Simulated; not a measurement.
# What PBE and full CI cost for PH

PH has 2 atoms, and is taken here with a charge of −1 and with spin multiplicity 6, which need not be its ground state. A run at the full CI/aug-cc-pVDZ level (36 basis functions) needed 9.9 min, on 1 thread of an Arm Neoverse V1.

Neighbour distances: P–H 1.56 Å. Single points, run with an electronic-structure code.

| Method | Basis | Energy (hartree) | Correlation energy (hartree) | Wall time | Hardware | Notes |
| --- | --- | --- | --- | --- | --- | --- |
| PBE | aug-cc-pVTZ (73 functions) | −341.48175 | – | 4.8 s | 1 thread, Arm Neoverse V2 | unrestricted |
| revPBE | aug-cc-pVTZ (73 functions) | −341.58159 | – | 4.8 s | 1 thread, Arm Neoverse V2 | unrestricted |
| r²SCAN | aug-cc-pVTZ (73 functions) | −341.61546 | – | 13 s | 1 thread, Arm Neoverse V2 | unrestricted |
| HF | aug-cc-pVTZ (73 functions) | −341.06223 | – | 1.1 s | 1 thread, Arm Neoverse V2 | unrestricted |
| B3LYP | aug-cc-pVTZ (73 functions) | −341.65383 | – | 4.9 s | 1 thread, Arm Neoverse V2 | unrestricted |
| PBE0 | aug-cc-pVTZ (73 functions) | −341.51166 | – | 4.5 s | 1 thread, Arm Neoverse V2 | unrestricted |
| ωB97M-V | aug-cc-pVTZ (73 functions) | −341.59990 | – | 13 s | 1 thread, Arm Neoverse V2 | unrestricted |
| B2PLYP | aug-cc-pVTZ (73 functions) | −341.50691 | – | 6.0 s | 1 thread, Arm Neoverse V2 | 5 frozen orbitals; unrestricted |
| MP2 | aug-cc-pVDZ (36 functions) | −341.11150 | −0.07485 | 0.90 s | 1 thread, Arm Neoverse V1 | 5 frozen orbitals; unrestricted; also forces |
| RPA@PBE | aug-cc-pVTZ (73 functions) | −341.27060 | −0.21885 | 20 s | 1 thread, Arm Neoverse V2 | 5 frozen orbitals; unrestricted |
| MRCISD+Q(7,7) | cc-pVDZ (23 functions) | −340.79224 | – | 1.1 s | 1 thread, Arm Neoverse V2 | frozen core; restricted open-shell |
| CCSD(T) | aug-cc-pVTZ (73 functions) | −341.18116 | −0.11893 | 8.5 s | 1 thread, Arm Neoverse V2 | 5 frozen orbitals; unrestricted |
| CCSDT | def2-TZVP (43 functions) | −340.97613 | −0.11658 | 4.9 s | 1 thread, Arm Neoverse V2 | 5 frozen orbitals; unrestricted |
| CCSDT(Q) | aug-cc-pVTZ (73 functions) | −341.18233 | −0.12010 | 46 s | 1 thread, Arm Neoverse V2 | 5 frozen orbitals; unrestricted |
| full CI | aug-cc-pVDZ (36 functions) | −341.13593 | – | 9.9 min | 1 thread, Arm Neoverse V1 | 5 frozen orbitals; restricted open-shell |

No ratio to PBE/aug-cc-pVTZ is drawn for the higher levels, because of different hardware or settings or searches for a lower state. The highest filled level lies above zero in at least one run, where the extra charge is then held only by the finite basis. CCSDT(Q)/aug-cc-pVTZ lies 1.17 millihartree below CCSD(T)/aug-cc-pVTZ.

The full CI/aug-cc-pVDZ run was launched with `dft run in.yaml --threads 1 --pin off --events-out ev --progress --plain --max-ram 2393MiB`.

Each time is the wall time of a single run on a host shared with other jobs, which makes it rough. The times of the program are those of a development build of December 2026. Unless noted, its times include a search for a lower state from other starts. The results hold for the settings shown, and need not be converged.
